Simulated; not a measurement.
# B31P33: results and run times by method

The system is a supercell of composition B31P33 with a charge of −1 per cell. A run at the HSE06 level (64 atoms, 1×1×1 shifted k mesh) took 3.8 min, on 7 threads of an Arm Neoverse V2. Every run below took under five minutes.

Cell: 64 atoms, edges of 9.040 Å, angles of 90°, 11.54 Å³ per atom. Single point with forces, populations and analysis of states, run with an electronic-structure code. Settings: plane waves to 420 eV with PAW; a 1×1×1 shifted k mesh; spin-polarised; symmetry off. HSE06 took 3.8 min on 7 threads of an Arm Neoverse V2. Result: largest force 0.229 eV/Å.

At one k point in this cell, the results of HSE06 may be off.

Starting cell: 64 atoms, edges of 9.040 Å, angles of 90°, 11.54 Å³ per atom. Its atoms' positions may differ from those above. Relaxation of the atoms, run with an electronic-structure code. Further output: populations. Settings: plane waves to 420 eV with PAW; a 1×1×1 shifted k mesh; spin-polarised; symmetry off. PBEsol took 62 s on 7 threads of an Arm Neoverse V2. Result: gap 0.10 eV, net moment 1.00 μB.

The HSE06 run was launched with `dft run in.yaml --threads 7 --pin off --max-ram 13300MiB --runs-dir r --events-out ev --progress --plain`.

Each time is the wall time of a single run on a shared host, where other jobs can slow it. The program was a development build of December 2026, and later builds may differ in speed. With spin, its times can include a search for a lower state. Gaps lie between the cell's highest filled and lowest empty level on the k mesh. Results belong to these settings; their convergence is not shown here.
